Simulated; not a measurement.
# CHOP at 3 levels of theory: results, times and hardware

CHOP (SMILES C1=PO1) has 4 atoms, and is taken here as neutral and with spin multiplicity 1. A run at the CCSD(T)/def2-TZVPP level (118 basis functions) took 22 s, on 1 thread of an Intel Xeon at 2.5 GHz (Skylake/Cascade Lake). Every run below took under a minute.

Neighbour distances: P–O 1.88 Å, C–P 1.64 Å, C–O 1.33 Å, C–H 1.07 Å. Single points, run with an electronic-structure code. Each run used 1 thread of an Intel Xeon Platinum 8259CL (Cascade Lake).
- r²SCAN-D4 (def2-SVP, 51 functions; no search from other starts): 1.5 s; energy −454.89483 hartree, HOMO–LUMO gap 2.35 eV
- HF (STO-3G, 20 functions): 0.22 s; energy −448.59270 hartree

No ratio is drawn from the two times, since the runs differ in settings.

Another geometry was used too. Neighbour distances: P–O 2.04 Å, C–P 1.68 Å, C–O 1.28 Å, C–H 1.10 Å. Single point, computed with an electronic-structure code. Settings: def2-TZVPP (118 functions). CCSD(T) (7 frozen orbitals) took 22 s on 1 thread of an Intel Xeon at 2.5 GHz (Skylake/Cascade Lake). Result: energy −454.56994 hartree, correlation energy −0.57883 hartree.

The CCSD(T)/def2-TZVPP run was launched with `dft run input.yaml --threads 1 --pin off --max-ram 2610MiB --events-out events.jsonl --progress --plain --runs-dir runs`.

Each time is the wall time of a single run on a shared host, where other jobs can slow it. The program was a development build of December 2026, and later builds may differ in speed. Unless noted, its times include a search for a lower state from other starts. The results hold for the settings shown, and need not be converged.
